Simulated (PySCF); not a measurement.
# How long does PBE0 take for C12H27P?

C12H27P (SMILES CCCCP(CCCC)CCCC) has 40 atoms, and is taken here as neutral and with spin multiplicity 1. An NMR calculation at the PBE0/pcSseg-2 level (853 basis functions) finished in 2.7 min in PySCF, on 2 threads of an Arm Neoverse N1. Every run below took under five minutes.

Neighbour distances: C–P 1.86 to 1.87 Å, C–C 1.52 to 1.53 Å, C–H 1.10 to 1.11 Å. NMR calculations, computed with PySCF 2.14.0 (with in-house routines). Settings: pcSseg-2 (853 functions); density fitting. Each run used 2 threads of an Arm Neoverse N1.
- KT3: 90 s; mean C shielding 151.3 ppm, mean H shielding 30.08 ppm, HOMO–LUMO gap 4.96 eV
- PBE0: 2.7 min; mean C shielding 155.3 ppm, mean H shielding 30.03 ppm, HOMO–LUMO gap 6.79 eV

No ratio is drawn from the two times, since the runs differ in settings.

Each time is the wall time of a single run on a shared host, where other jobs can slow it. The results hold for the settings shown, and need not be converged.
